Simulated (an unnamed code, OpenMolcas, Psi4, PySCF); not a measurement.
# C3H5Cl: results and run times by method

C3H5Cl (SMILES C=C(C)Cl) has 9 atoms, and is taken here as neutral and with spin multiplicity 1. A run at the CCSD(T)/x2c-TZVPall level (160 basis functions) took 41 s in the unnamed code, on 1 thread of an Arm Neoverse V2.

Neighbour distances: C–Cl 1.74 Å, C–C 1.32 to 1.49 Å, C–H 1.08 to 1.09 Å. Single points, computed with the unnamed code.

| Method | Basis | Energy (hartree) | Correlation energy (hartree) | HOMO–LUMO gap (eV) | Wall time | Hardware | Notes |
| --- | --- | --- | --- | --- | --- | --- | --- |
| PBE | def2-SVP (85 functions) | −576.92303 | – | 5.23 | 6.3 s | 1 thread, Arm Neoverse V1 |  |
| revPBE | def2-SVP (85 functions) | −577.15728 | – | 5.26 | 7.5 s | 1 thread, Arm Neoverse V1 |  |
| r²SCAN | def2-SVP (85 functions) | −577.17100 | – | 5.67 | 15 s | 1 thread, Arm Neoverse V1 |  |
| HF | def2-SVP (85 functions) | −575.76198 | – | 14.07 | 2.7 s | 1 thread, Arm Neoverse V1 |  |
| B3LYP | def2-SVP (85 functions) | −577.29208 | – | 6.99 | 9.0 s | 1 thread, Arm Neoverse V1 |  |
| HSE06 | def2-SVP (85 functions) | −576.96590 | – | 6.66 | 8.1 s | 1 thread, Arm Neoverse V1 |  |
| PBE0 | def2-SVP (85 functions) | −576.98080 | – | 7.45 | 8.4 s | 1 thread, Arm Neoverse V1 |  |
| PBE-QIDH | def2-SVP (85 functions) | −576.82749 | – | – | 11 s | 1 thread, Arm Neoverse V1 | 8 frozen orbitals |
| MP2 | def2-SVP (85 functions) | −576.30865 | −0.54667 | – | 3.3 s | 1 thread, Arm Neoverse V1 | 8 frozen orbitals |
| RPA@PBE0 | def2-SVP (85 functions) | −576.55915 | −0.81282 | – | 14 s | 1 thread, Arm Neoverse V1 | 8 frozen orbitals |
| CCSD(T) | def2-SVP (85 functions) | −576.37331 | −0.61133 | – | 23 s | 1 thread, Arm Neoverse V1 | 8 frozen orbitals |
| CCSD(T) | x2c-TZVPall (160 functions) | −578.25496 | −0.75036 | – | 41 s | 1 thread, Arm Neoverse V2 | 8 frozen orbitals |

On like hardware and at like settings, PBE0/def2-SVP took about 1.3 times as long as PBE/def2-SVP, PBE-QIDH/def2-SVP about 1.8 times and RPA@PBE0/def2-SVP about 2.2 times. No ratio to PBE/def2-SVP is drawn for MP2/def2-SVP, CCSD(T)/def2-SVP or CCSD(T)/x2c-TZVPall, since the runs differ in hardware or settings. MP2/def2-SVP gives 89 % of the correlation energy of CCSD(T)/def2-SVP.

The geometry is the same as above. Single points, run with Psi4 1.11. Settings: def2-SVP (85 functions).

| Method | Energy (hartree) | Correlation energy (hartree) | HOMO–LUMO gap (eV) | Dipole (D) | Notes |
| --- | --- | --- | --- | --- | --- |
| PBE | −576.92303 | – | 5.23 | 1.38 | also forces |
| r²SCAN | −577.17093 | – | 5.67 | 1.55 | also forces |
| HF | −575.76198 | – | 14.07 | 1.73 | also forces |
| PBE0 | −576.98080 | – | 7.45 | 1.52 |  |
| B2PLYP | −576.98795 | – | – | – | 8 frozen orbitals; density fitting for correlation |
| MP2 | −576.30865 | −0.54667 | – | – | 8 frozen orbitals |
| MP3 | −576.34830 | −0.58632 | – | – | 8 frozen orbitals |
| CCSD(T) | −576.37331 | −0.61133 | – | – | 8 frozen orbitals |

MP2 gives 89 % of the correlation energy of CCSD(T).

The geometry is the same as above. Single points, computed with PySCF 2.14.0.

| Method | Basis | Energy (hartree) | Correlation energy (hartree) | HOMO–LUMO gap (eV) | Dipole (D) | Notes |
| --- | --- | --- | --- | --- | --- | --- |
| PBE | def2-SVP (85 functions) | −576.92303 | – | 5.23 | 1.38 |  |
| r²SCAN | def2-SVP (85 functions) | −577.17099 | – | 5.67 | 1.55 |  |
| HF | def2-SVP (85 functions) | −575.76198 | – | 14.07 | 1.73 | also forces |
| B3LYP | def2-SVP (85 functions) | −577.29208 | – | 6.99 | 1.42 |  |
| B2PLYP | def2-SVP (85 functions) | −576.98801 | – | – | – | 8 frozen orbitals |
| MP2 | def2-TZVP (160 functions) | −576.72374 | −0.67412 | – | – | 8 frozen orbitals; also forces |
| CCSD(T) | def2-SVP (85 functions) | −576.37331 | −0.61133 | – | – | 8 frozen orbitals |

The geometry is the same as above. Single points, computed with OpenMolcas 26.06. Settings: def2-SVP (85 functions). Hardware for each run: 1 thread of an Arm Neoverse V2.

| Method | Energy (hartree) | Correlation energy (hartree) | HOMO–LUMO gap (eV) | Dipole (D) | Notes |
| --- | --- | --- | --- | --- | --- |
| PBE | −576.92303 | – | 5.23 | 1.38 | also forces |
| r²SCAN | −577.17099 | – | 5.67 | 1.55 | also forces |
| HF | −575.76198 | – | 14.07 | 1.73 | also forces |
| PBE0 | −576.98080 | – | 7.45 | 1.52 | also forces |
| B2PLYP | −576.98801 | – | – | – | 8 frozen orbitals |
| MP2 | −576.30865 | −0.54667 | – | – | 8 frozen orbitals |
| CCSD(T) | −576.37331 | −0.61133 | – | – | 8 frozen orbitals |

MP2 gives 89 % of the correlation energy of CCSD(T).

The CCSD(T)/x2c-TZVPall run was launched with `dft run in.yaml --threads 1 --pin off --max-ram 3480MiB --events-out events.jsonl --progress --plain --runs-dir runs`.

Times are wall-clock times, each measured once on a shared host, where other jobs can slow it. The unnamed code was a development build of December 2026, and later builds may differ in speed. Unless noted, its times include a search for a lower state from other starts. Results belong to these settings; their convergence is not shown here.
